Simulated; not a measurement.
# Timings for C2H9NOSi3: r²SCAN, CCSD(T) and more

C2H9NOSi3 (SMILES CO[SiH](C#N)[SiH2][SiH3]) has 16 atoms, and is taken here as neutral and with spin multiplicity 1. A run at the CCSD(T)/def2-SVP level (155 basis functions) needed 44 s, on 2 threads of an Intel Xeon Platinum 8259CL (Cascade Lake). Every run below took under a minute.

Neighbour distances include: Si–Si 2.34 to 2.35 Å, Si–O 1.66 Å, Si–C 1.87 Å, C–O 1.42 Å. Single points, computed with an electronic-structure code. Each run used 2 threads of an Intel Xeon Platinum 8259CL (Cascade Lake).
- MP2 (def2-TZVPP, 376 functions; 19 frozen orbitals): 24 s; energy −1078.35018 hartree, correlation energy −1.11463 hartree
- CCSD(T) (def2-SVP, 155 functions; 19 frozen orbitals): 44 s; energy −1077.68478 hartree, correlation energy −1.00804 hartree

No ratio is drawn from the two times, since the runs differ in settings.

Another geometry was used too. Neighbour distances include: Si–Si 2.30 to 2.32 Å, Si–O 1.63 Å, Si–C 1.88 Å, C–O 1.40 Å. Single point, computed with an electronic-structure code. Settings: def2-SVP (155 functions); no search from other starts. r²SCAN-D4 took 3.6 s on 2 threads of an Intel Xeon Platinum 8259CL (Cascade Lake). Result: energy −1079.45372 hartree, HOMO–LUMO gap 5.40 eV.

The CCSD(T)/def2-SVP run was launched with `dft run input.yaml --threads 2 --pin off --max-ram 5220MiB --events-out events.jsonl --progress --plain --runs-dir runs`.

Each time is the wall time of a single run on a host shared with other jobs, which makes it rough. The times of the program are those of a development build of December 2026. Unless noted, its times include a search for a lower state from other starts. The results hold for the settings shown, and need not be converged.
